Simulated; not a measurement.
# What PBE and B3LYP cost for GeH2OCl3F

GeH2OCl3F has 8 atoms, and is taken here as neutral and with spin multiplicity 1. A geometry optimisation at the B3LYP-D4/def2-SVP level (124 basis functions) took 49 s, on 4 threads of an Arm Neoverse N1.

Neighbour distances at the start: Ge–Cl 2.14 to 2.21 Å, Ge–O 1.75 Å, F–H 0.93 Å, O–H 0.97 Å. No bond of normal length joins GeHOCl3 and HF, which come within 1.96 Å. Geometry optimisation, computed with an electronic-structure code. Settings: def2-SVP (124 functions). B3LYP-D4 took 49 s on 4 threads of an Arm Neoverse N1. Result: energy −3633.29653 hartree, dipole 1.25 D.

Neighbour distances at the start: Ge–Cl 2.14 to 2.17 Å, Ge–O 1.78 Å, F–H 0.93 Å, O–H 0.98 Å. No bond of normal length joins GeHOCl3 and HF, which come within 2.20 Å. Geometry optimisation, run with an electronic-structure code. Settings: def2-SVP (124 functions). PBE-D4 took 23 s on 4 threads of an Arm Neoverse V2. Result: energy −3632.15266 hartree, dipole 2.91 D.

The B3LYP-D4 run was launched with `dft run input.yaml --threads 4 --pin off --max-ram 5120MiB --backend cpu --events-out ev --progress --plain --runs-dir out`.

Times are wall-clock times, each measured once on a shared host, where other jobs can slow it. The times of the program are those of a development build of December 2026. Unless noted, its times include a search for a lower state from other starts. Results belong to these settings; their convergence is not shown here.
